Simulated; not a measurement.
How long does CCSD(T) take for BNH6OF2?

BNH6OF2 has 11 atoms, and is taken here as neutral and with spin multiplicity 1. A run at the CCSD(T)/def2-TZVPP level (239 basis functions) finished in 3.2 min, on 4 threads of an Arm Neoverse V1. Every run below took under five minutes.

Neighbour distances include: B–F 1.37 to 1.38 Å, B–O 1.42 Å, O–H 0.96 Å, N–H 1.01 to 1.02 Å. No bond of normal length joins BH2OF2, NH3 and H, which come within 1.01 Å. The geometry comes from a search for a transition state. Single points, computed with an electronic-structure code. Each one ran with 4 threads of an Arm Neoverse V1.

Method     Basis                       Energy (hartree)  Correlation energy (hartree)  HOMO–LUMO gap (eV)  Wall time  Notes
BLYP-D4    def2-TZVPP (239 functions)  −358.35382        –                             –                   2.5 s
PBE-D4     def2-TZVPP (239 functions)  −358.03176        –                             –                   2.5 s
B97M-V     def2-TZVPP (239 functions)  −358.31280        –                             –                   8.5 s
r²SCAN-D4  def2-TZVPP (239 functions)  −358.24644        –                             –                   4.1 s
HF         STO-3G (31 functions)       −351.52509        –                             –                   0.10 s
B3LYP-D4   def2-TZVPP (239 functions)  −358.42956        –                             –                   2.5 s
PBE0-D4    def2-TZVPP (239 functions)  −358.04035        –                             7.91                3.7 s
ωB97M-V    def2-TZVPP (239 functions)  −358.28980        –                             –                   8.5 s
B2PLYP     def2-TZVPP (239 functions)  −358.18295        –                             –                   6.0 s      5 frozen orbitals
MP2        def2-QZVPP (465 functions)  −357.86316        −1.21329                      –                   37 s       5 frozen orbitals
RPA@PBE    def2-TZVPP (239 functions)  −358.30171        −1.72842                      –                   6.5 s      5 frozen orbitals
CCSD(T)    def2-TZVPP (239 functions)  −357.81018        −1.17662                      –                   3.2 min    5 frozen orbitals

With matching settings and hardware, B2PLYP/def2-TZVPP took about 2.4 times as long as PBE-D4/def2-TZVPP, RPA@PBE/def2-TZVPP about 2.6 times and CCSD(T)/def2-TZVPP about 77 times. No ratio to PBE-D4/def2-TZVPP is drawn for MP2/def2-QZVPP, since the runs differ in settings.

The CCSD(T)/def2-TZVPP run was launched with:
    dft run in.yaml --threads 4 --pin off --events-out ev --progress --plain --max-ram 9574MiB

Times are wall-clock times, each measured once on a shared host, where other jobs can slow it. The times of the program are those of a development build of December 2026. Unless noted, its times include a search for a lower state from other starts. The results hold for the settings shown, and need not be converged.
